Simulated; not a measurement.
# What HF and r²SCAN cost for SnSiH2O2

SnSiH2O2 (SMILES [OH+]=[Si]=[O+][SnH-2]) has 6 atoms, and is taken here as neutral and with spin multiplicity 1. A run at the r²SCAN-D4/def2-SVP level (82 basis functions) finished in 1.7 s, on 2 threads of an Intel Xeon Platinum 8259CL (Cascade Lake).

Neighbour distances: Sn–O 2.00 Å, Si–O 1.61 to 1.63 Å, Sn–H 1.97 Å, O–H 0.96 Å. Single points, computed with an electronic-structure code. Each one ran with 2 threads of an Intel Xeon Platinum 8259CL (Cascade Lake).
- r²SCAN-D4 (def2-SVP, 82 functions; no search from other starts; core potential): 1.7 s; energy −655.25890 hartree, HOMO–LUMO gap 1.84 eV
- HF (STO-3G, 48 functions): 0.67 s; energy −6397.70538 hartree

No ratio is drawn from the two times, since the runs differ in settings.

The r²SCAN-D4/def2-SVP run was launched with `dft run input.yaml --threads 2 --pin off --max-ram 4350MiB --events-out events.jsonl --progress --plain --runs-dir runs`.

Times are wall-clock times, each measured once on a shared host, where other jobs can slow it. The program was a development build of December 2026, and later builds may differ in speed. Unless noted, its times include a search for a lower state from other starts. The results hold for the settings shown, and need not be converged.
